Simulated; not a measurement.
# What PBE and r²SCAN cost for CaMgAsO4F

The system is a crystal of composition CaMgAsO4F. A relaxation of the atoms at the r²SCAN level (16 atoms, 4×4×4 k mesh) took 1.7 min, on 4 threads of an Arm Neoverse V1. Every run below took under five minutes.

Starting cell: 16 atoms, space group Cc, edges of 5.584, 5.584 and 7.045 Å, angles of 103.6°, 103.6° and 106.4°, 12.11 Å³ per atom. Relaxations of the atoms, run with an electronic-structure code. Further output: populations and field gradients. Settings: no spin polarisation.
- PBE (plane waves to 420 eV with PAW; 5×5×4 mesh): 3.8 min on 1 thread of an Arm Neoverse V2; gap 4.28 eV
- r²SCAN (plane waves to 500 eV with PAW; 4×4×4 mesh): 1.7 min on 4 threads of an Arm Neoverse V1; gap 5.13 eV

No ratio is drawn from the two times, since the runs differ in hardware and settings.

The r²SCAN run was launched with `dft run input.yaml --threads 4 --pin off --max-ram 8192MiB --backend cpu --events-out ev --progress --plain --runs-dir out`.

Times are wall-clock times, each measured once on a shared host, where other jobs can slow it. The program was a development build of December 2026, and later builds may differ in speed. Gaps are read on the k mesh, which can miss the band edges. The results hold for the settings shown, and need not be converged.
